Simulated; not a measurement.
# C3B: results and run times by method

C3B has 4 atoms, and is taken here with a charge of +1 and with spin multiplicity 1. A run at the CCSD(T)/def2-TZVPP level (124 basis functions) finished in 19 s, on 2 threads of an Intel Xeon Platinum 8488C (Sapphire Rapids). Every run below took under a minute.

Neighbour distances: C–C 1.33 Å, B–C 1.36 to 1.54 Å. Single points, run with an electronic-structure code. Settings: def2-TZVPP (124 functions). Each run used 2 threads of an Intel Xeon Platinum 8488C (Sapphire Rapids).
- PBE-D4: 4.4 s; energy −138.27250 hartree
- r²SCAN-D4: 3.8 s; energy −138.35905 hartree
- B3LYP-D4: 0.95 s; energy −138.46515 hartree
- PBE0-D4: 0.85 s; energy −138.25990 hartree, HOMO–LUMO gap 2.57 eV
- ωB97M-V: 5.5 s; energy −138.40122 hartree
- CCSD(T) (4 frozen orbitals): 19 s; energy −138.14013 hartree, correlation energy −0.52378 hartree

On like hardware and at like settings, r²SCAN-D4 took about 0.86 times as long as PBE-D4, ωB97M-V about 1.3 times and CCSD(T) about 4.4 times. A ratio under one can come from fewer iterations or a quieter host. No ratio to PBE-D4 is drawn for B3LYP-D4 or PBE0-D4, because of a very short run.

The CCSD(T) run was launched with `dft run in.yaml --threads 2 --pin off --events-out ev --progress --plain --max-ram 4352MiB`.

Each time is the wall time of a single run on a host shared with other jobs, which makes it rough. The program was a development build of December 2026, and later builds may differ in speed. Unless noted, its times include a search for a lower state from other starts. The results hold for the settings shown, and need not be converged.
